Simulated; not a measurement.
C2H5GeNS: results and run times by method

C2H5GeNS (SMILES [SH][GeH2][C]1=NC1) has 10 atoms, and is taken here as neutral and with spin multiplicity 1. A run at the CCSD(T)/def2-TZVPP level (253 basis functions) needed 4.0 min, on 4 threads of an Arm Neoverse V1. Every run below took under five minutes.

Neighbour distances include: Ge–S 2.22 Å, Ge–C 1.94 Å, C–N 1.25 to 1.51 Å, C–C 1.46 Å. Single points, computed with an electronic-structure code. Hardware for each run: 4 threads of an Arm Neoverse V1.

Method     Basis                       Energy (hartree)  Correlation energy (hartree)  HOMO–LUMO gap (eV)  Dipole (D)  Wall time  Notes
PBE-D4     def2-TZVPP (253 functions)  −2608.53177       –                             4.08                2.21        2.9 s      also forces
r²SCAN-D4  def2-TZVPP (253 functions)  −2609.06469       –                             4.54                2.30        6.0 s      also forces
PBE0-D4    def2-TZVPP (253 functions)  −2608.62423       –                             6.42                –           3.8 s
ωB97M-V    def2-TZVPP (253 functions)  −2608.98320       –                             10.89               2.35        14 s       also forces
ωB97X-V    def2-TZVPP (253 functions)  −2608.88689       –                             11.14               –           9.5 s
B2PLYP     def2-TZVPP (253 functions)  −2608.56695       –                             –                   –           7.0 s      17 frozen orbitals
MP2        def2-QZVPP (480 functions)  −2607.32197       −1.26239                      –                   –           40 s       17 frozen orbitals
CCSD(T)    def2-TZVPP (253 functions)  −2607.03021       −1.02943                      –                   –           4.0 min    17 frozen orbitals

At the same numerical settings on the same kind of machine, r²SCAN-D4/def2-TZVPP took about 2.1 times as long as PBE-D4/def2-TZVPP, and ωB97M-V/def2-TZVPP about 4.8 times. No ratio to PBE-D4/def2-TZVPP is drawn for the other higher levels, since the runs differ in settings.

The CCSD(T)/def2-TZVPP run was launched with:
    dft run in.yaml --threads 4 --pin off --events-out ev --progress --plain --max-ram 10444MiB

Each time is the wall time of a single run on a shared host, where other jobs can slow it. The times of the program are those of a development build of December 2026. Unless noted, its times include a search for a lower state from other starts. The results hold for the settings shown, and need not be converged.
